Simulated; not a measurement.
# What r²SCAN and CCSD(T) cost for GaGeHOF

GaGeHOF has 5 atoms, and is taken here as neutral and with spin multiplicity 2. A run at the CCSD(T)/def2-SVP level (97 basis functions) finished in 18 s, on 2 threads of an Intel Xeon 6975P-C (Granite Rapids). Every run below took under a minute.

Neighbour distances include: Ge–F 1.97 Å, Ga–F 2.05 Å, Ge–O 2.00 Å, Ga–O 2.04 Å. Single points, computed with an electronic-structure code. Settings: unrestricted. Each one ran with 2 threads of an Intel Xeon 6975P-C (Granite Rapids).
- PBE0 (def2-TZVPD, 197 functions; also forces): 7.5 s; energy −4176.98379 hartree, dipole 2.45 D
- MP2 (def2-TZVPP, 172 functions; 20 frozen orbitals): 8.4 s; energy −4174.57077 hartree, correlation energy −0.91254 hartree
- CCSD(T) (def2-SVP, 97 functions; 20 frozen orbitals): 18 s; energy −4173.71328 hartree, correlation energy −0.78758 hartree

No ratio to PBE0/def2-TZVPD is drawn for MP2/def2-TZVPP or CCSD(T)/def2-SVP, since the runs differ in settings.

Another geometry was used too. Neighbour distances include: Ge–F 2.15 Å, Ga–F 2.16 Å, Ge–O 2.07 Å, Ga–O 2.11 Å. Single point, run with an electronic-structure code. Settings: def2-SVP (97 functions); unrestricted; no search from other starts. r²SCAN-D4 took 1.9 s on 2 threads of an Intel Xeon 6975P-C (Granite Rapids). Result: energy −4176.84551 hartree.

The CCSD(T)/def2-SVP run was launched with `dft run input.yaml --threads 2 --pin off --max-ram 4350MiB --events-out events.jsonl --progress --plain --runs-dir runs`.

Times are wall-clock times, each measured once on a shared host, where other jobs can slow it. The program was a development build of December 2026, and later builds may differ in speed. Unless noted, its times include a search for a lower state from other starts. The results hold for the settings shown, and need not be converged.
